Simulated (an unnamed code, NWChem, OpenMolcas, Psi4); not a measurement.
The cost of calculations on CH6AlNO

CH6AlNO has 10 atoms, and is taken here as neutral and with spin multiplicity 1. A run at the CCSD(T)/def2-TZVPP level (219 basis functions) finished in 15 s in the unnamed code, on 4 threads of an AMD EPYC 9R45 (Zen 5).

Neighbour distances include: Al–O 1.70 Å, Al–N 1.76 Å, Al–C 1.95 Å, O–H 0.95 Å. The geometry need not be a minimum. Single points, run with the unnamed code. Hardware for each run: 4 threads of an AMD EPYC 9R45 (Zen 5).

Method     Basis                       Energy (hartree)  Correlation energy (hartree)  HOMO–LUMO gap (eV)  Wall time  Notes
BLYP-D4    def2-TZVPP (219 functions)  −414.27759        –                             –                   0.60 s
PBE-D4     def2-TZVPP (219 functions)  −413.97536        –                             –                   0.60 s
B97M-V     def2-TZVPP (219 functions)  −414.22635        –                             –                   1.9 s
r²SCAN-D4  def2-TZVPP (219 functions)  −414.19928        –                             –                   0.95 s
B3LYP-D4   def2-TZVPP (219 functions)  −414.35760        –                             –                   0.65 s
PBE0-D4    def2-TZVPP (219 functions)  −414.00946        –                             7.33                0.75 s
ωB97M-V    def2-TZVPP (219 functions)  −414.23044        –                             –                   1.9 s
PBE-QIDH   def2-TZVPP (219 functions)  −413.89781        –                             –                   1.4 s      8 frozen orbitals
MP2        def2-QZVPP (421 functions)  −413.57512        −0.77134                      –                   4.4 s      8 frozen orbitals
RPA@PBE    def2-TZVPP (219 functions)  −413.90450        −1.15858                      –                   1.8 s      8 frozen orbitals
CCSD(T)    def2-TZVPP (219 functions)  −413.56040        −0.77293                      –                   15 s       8 frozen orbitals

With matching settings and hardware, PBE-QIDH/def2-TZVPP took about 0.72 times as long as B97M-V/def2-TZVPP, RPA@PBE/def2-TZVPP about as long and CCSD(T)/def2-TZVPP about 7.7 times. A ratio under one can come from fewer iterations or a quieter host. No ratio to B97M-V/def2-TZVPP is drawn for B3LYP-D4/def2-TZVPP, PBE0-D4/def2-TZVPP or MP2/def2-QZVPP, because of different settings or a very short run.

Another geometry was used too. Neighbour distances include: Al–O 1.70 Å, Al–N 1.77 Å, Al–C 1.94 Å, O–H 0.95 Å. Single points, computed with Psi4 1.11. Settings: 6-31G* (72 functions).

Method   Energy (hartree)  Correlation energy (hartree)  HOMO–LUMO gap (eV)  Dipole (D)  Hardware                                             Notes
PBE      −413.83451        –                             5.19                2.02        1 thread, Intel Xeon Platinum 8259CL (Cascade Lake)  also forces
r²SCAN   −414.06395        –                             6.08                2.09        1 thread, Intel Xeon Platinum 8259CL (Cascade Lake)  also forces
HF       −412.66377        –                             14.03               2.17        1 thread, Intel Xeon 6975P-C (Granite Rapids)
HSE06    −413.90620        –                             6.73                2.06        1 thread, Intel Xeon 6975P-C (Granite Rapids)
B2PLYP   −413.88443        –                             –                   –           1 thread, Intel Xeon 6975P-C (Granite Rapids)        8 frozen orbitals; density fitting for correlation
MP2      −413.19121        −0.52744                      –                   –           1 thread, Intel Xeon 6975P-C (Granite Rapids)        8 frozen orbitals
MP3      −413.21623        −0.55246                      –                   –           1 thread, Intel Xeon Platinum 8259CL (Cascade Lake)  8 frozen orbitals
CCSD(T)  −413.23766        −0.57389                      –                   –           1 thread, Intel Xeon 6975P-C (Granite Rapids)        8 frozen orbitals

No ratio to PBE is drawn for the higher levels, since the runs differ in hardware or settings. MP2 gives 92 % of the correlation energy of CCSD(T).

The geometry is the same as just above. Single points, run with OpenMolcas 26.06. Settings: 6-31G* (72 functions). Hardware for each run: 1 thread of an Intel Xeon Platinum 8259CL (Cascade Lake).

Method   Energy (hartree)  Correlation energy (hartree)  HOMO–LUMO gap (eV)  Dipole (D)  Notes
PBE      −413.83451        –                             5.19                2.02        also forces
r²SCAN   −414.06398        –                             6.08                2.09        also forces
HF       −412.66377        –                             14.03               2.17        also forces
PBE0     −413.87626        –                             7.53                2.06        also forces
B2PLYP   −413.88444        –                             –                   –           8 frozen orbitals
MP2      −413.19121        −0.52744                      –                   –           8 frozen orbitals
CCSD(T)  −413.23766        −0.57389                      –                   –           8 frozen orbitals

MP2 gives 92 % of the correlation energy of CCSD(T).

The geometry is the same as just above. Single points, run with NWChem 7.3.0. Settings: 6-31G* (72 functions). Each run used 1 thread of an Intel Xeon at 2.3 GHz.

Method   Energy (hartree)  Correlation energy (hartree)  HOMO–LUMO gap (eV)  Dipole (D)  Notes
PBE      −413.83451        –                             5.19                2.02        also forces
HF       −412.66377        –                             14.03               2.17        also forces
B3LYP    −414.21182        –                             6.93                2.06        also forces
MP2      −413.19121        −0.52744                      –                   –           8 frozen orbitals; also forces
CCSD(T)  −413.23766        −0.57389                      –                   –           8 frozen orbitals

With matching settings and hardware, B3LYP took about as long as PBE. No ratio to PBE is drawn for MP2 or CCSD(T), since the runs differ in settings. MP2 gives 92 % of the correlation energy of CCSD(T).

The CCSD(T)/def2-TZVPP run was launched with:
    dft run in.yaml --threads 4 --pin off --events-out ev --progress --plain --max-ram 9574MiB

Times are wall-clock times, each measured once on a shared host, where other jobs can slow it. The times of the unnamed code are those of a development build of December 2026. Unless noted, its times include a search for a lower state from other starts. Results belong to these settings; their convergence is not shown here.
